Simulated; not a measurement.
The cost of calculations on AlSnH3OBr

AlSnH3OBr has 7 atoms, and is taken here as neutral and with spin multiplicity 2. A run at the CCSD(T)/def2-SVP level (105 basis functions) took 48 s, on 2 threads of an Arm Neoverse V2.

Neighbour distances include: Sn–Br 2.80 Å, Sn–O 2.23 Å, Al–Br 2.50 Å, Al–O 1.85 Å. Single points, computed with an electronic-structure code. Settings: unrestricted; core potential. Hardware for each run: 2 threads of an Arm Neoverse V2.

Method   Basis                       Energy (hartree)  Correlation energy (hartree)  Dipole (D)  Wall time  Notes
PBE0     def2-TZVPD (223 functions)  −3107.58570       –                             3.25        26 s       also forces
MP2      def2-TZVPP (213 functions)  −3105.37262       −0.89853                      –           17 s       19 frozen orbitals
CCSD(T)  def2-SVP (105 functions)    −3104.58729       −0.61383                      –           48 s       19 frozen orbitals

No ratio to PBE0/def2-TZVPD is drawn for MP2/def2-TZVPP or CCSD(T)/def2-SVP, since the runs differ in settings.

Another geometry was used too. Neighbour distances include: Sn–Br 2.65 Å, Sn–O 2.47 Å, Al–Br 2.51 Å, Al–O 1.74 Å. Single point, run with an electronic-structure code. Settings: def2-SVP (105 functions); unrestricted; no search from other starts; core potential. r²SCAN-D4 took 3.9 s on 2 threads of an Arm Neoverse V2. Result: energy −3107.57848 hartree.

The CCSD(T)/def2-SVP run was launched with:
    dft run input.yaml --threads 2 --pin off --max-ram 4350MiB --events-out events.jsonl --progress --plain --runs-dir runs

Each time is the wall time of a single run on a shared host, where other jobs can slow it. The times of the program are those of a development build of December 2026. Unless noted, its times include a search for a lower state from other starts. Results belong to these settings; their convergence is not shown here.
